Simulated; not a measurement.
# GaSi2HF: results and run times by method

GaSi2HF has 5 atoms, and is taken here with a charge of +1 and with spin multiplicity 1. A run at the CCSD(T)/def2-TZVP level (159 basis functions) finished in 43 s, on 2 threads of an Arm Neoverse V2.

Neighbour distances: Si–Si 2.27 Å, Si–F 1.61 Å, Si–H 1.49 Å. No bond of normal length joins Si2HF and Ga, which come within 3.01 Å. Single points, run with an electronic-structure code. Hardware for each run: 2 threads of an Arm Neoverse V2.

| Method | Basis | Energy (hartree) | Correlation energy (hartree) | HOMO–LUMO gap (eV) | Wall time | Notes |
| --- | --- | --- | --- | --- | --- | --- |
| PBE0 | def2-TZVPD (189 functions) | −2603.47105 | – | 2.09 | 8.4 s | also forces |
| CCSD(T) | def2-TZVP (159 functions) | −2601.62081 | −0.67793 | – | 43 s | 20 frozen orbitals |

No cost ratio is given, since the runs differ in settings.

The CCSD(T)/def2-TZVP run was launched with `dft run input.yaml --threads 2 --pin off --max-ram 4350MiB --events-out events.jsonl --progress --plain --runs-dir runs`.

Each time is the wall time of a single run on a host shared with other jobs, which makes it rough. The program was a development build of December 2026, and later builds may differ in speed. Unless noted, its times include a search for a lower state from other starts. Results belong to these settings; their convergence is not shown here.
